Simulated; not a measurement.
How long does HSE06 take for MgSi32C32?

The system is a supercell of composition MgSi32C32 with a charge of +2 per cell. A run at the HSE06 level (65 atoms, 1×1×1 shifted k mesh) took 2.5 min, on 7 threads of an Arm Neoverse V2. Every run below took under five minutes.

Cell: 65 atoms, edges of 8.714 Å, angles of 90°, 10.18 Å³ per atom. Single points with forces and populations, computed with an electronic-structure code. Settings: no spin polarisation.

Method  Basis        k mesh         Gap (eV)  Largest force (eV/Å)  Wall time  Hardware                                            Notes
PBE     PAW, 420 eV  1×1×1 shifted  2.40      0.037                 2.2 s      1 × NVIDIA H100 + 2 threads, AMD EPYC 7R13 (Zen 3)  symmetry off; also analysis of states
PBEsol  PAW, 420 eV  3×3×3          1.17      0.095                 4.0 s      1 × NVIDIA H100 + 2 threads, AMD EPYC 7R13 (Zen 3)
r²SCAN  PAW, 500 eV  1×1×1 shifted  2.80      0.072                 4.5 s      1 × NVIDIA H100 + 2 threads, AMD EPYC 7R13 (Zen 3)  symmetry off; also analysis of states
HSE06   PAW, 420 eV  1×1×1 shifted  –         0.113                 2.5 min    7 threads, Arm Neoverse V2                          symmetry off; also analysis of states

No ratio to PBE is drawn for r²SCAN or HSE06, since the runs differ in hardware or settings. At one k point in this cell, the results of HSE06 may be off.

The HSE06 run was launched with:
    dft run in.yaml --threads 7 --pin off --max-ram 13300MiB --runs-dir r --events-out ev --progress --plain

Each time is the wall time of a single run on a shared host, where other jobs can slow it. Other jobs may have used the GPU too. The program was a development build of December 2026, and later builds may differ in speed. Gaps lie between the cell's highest filled and lowest empty level on the k mesh. The 1×1×1 mesh is coarse, and a denser one would cost more. Results belong to these settings; their convergence is not shown here.
